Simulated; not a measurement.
# What PBE and PBE0 cost for In10Sb11H28

In10Sb11H28 has 49 atoms, and is taken here as neutral and with spin multiplicity 2. A run at the PBE0-D4/def2-SVP level (686 basis functions) needed 24 s, on one NVIDIA H100 GPU and 4 threads of an AMD EPYC 7R13 (Zen 3). Every run below took under a minute.

Neighbour distances: In–Sb 2.81 to 2.99 Å, Sb–H 1.71 to 1.72 Å, In–H 1.73 to 1.77 Å. Single points, run with an electronic-structure code. Settings: def2-SVP (686 functions); unrestricted; no search from other starts; density fitting; core potential. Each one ran with one NVIDIA H100 GPU and 4 threads of an AMD EPYC 7R13 (Zen 3).
- PBE-D4 (started from an earlier run): 13 s; energy −4561.20572 hartree
- revPBE-D4 (started from an earlier run): 13 s; energy −4562.35046 hartree
- PBE0-D4: 24 s; energy −4561.37488 hartree

No ratio to PBE-D4 is drawn for PBE0-D4, since the runs differ in settings.

The PBE0-D4 run was launched with `dft run in.yaml --threads 4 --pin off --events-out ev --progress --plain --max-ram 66560MiB --backend cuda --devices 0, --max-vram 37GiB`.

Each time is the wall time of a single run on a shared host, where other jobs can slow it. Other jobs may have used the GPU too. The program was a development build of December 2026, and later builds may differ in speed. The results hold for the settings shown, and need not be converged.
